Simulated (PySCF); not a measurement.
# Timings for C7H9F: BLYP and PBE0

C7H9F (SMILES C=C(C)C=CC(=C)F) has 17 atoms, and is taken here as neutral and with spin multiplicity 1. A TDDFT calculation at the PBE0/def2-SVPD level (235 basis functions) needed 44 s in PySCF, on 1 thread of an Arm Neoverse V1.

Neighbour distances: C–F 1.36 Å, C–C 1.33 to 1.50 Å, C–H 1.07 to 1.09 Å. TDDFT calculations with polarisability, computed with PySCF 2.14.0 (with in-house routines). Settings: def2-SVPD (235 functions); density fitting.

| Method | Lowest singlet excitation (eV) | HOMO–LUMO gap (eV) | Wall time | Hardware | Notes |
| --- | --- | --- | --- | --- | --- |
| BLYP | 4.41 | 3.15 | 22 s | 1 thread, Intel Xeon 6975P-C (Granite Rapids) | 3 singlets and 2 triplets; Tamm–Dancoff; continuum solvent, tetrahydrofuran |
| PBE0 | 4.67 | 4.95 | 44 s | 1 thread, Arm Neoverse V1 | 6 singlets and 2 triplets |

No cost ratio is given, since the runs differ in hardware and settings.

Each time is the wall time of a single run on a shared host, where other jobs can slow it. Results belong to these settings; their convergence is not shown here.
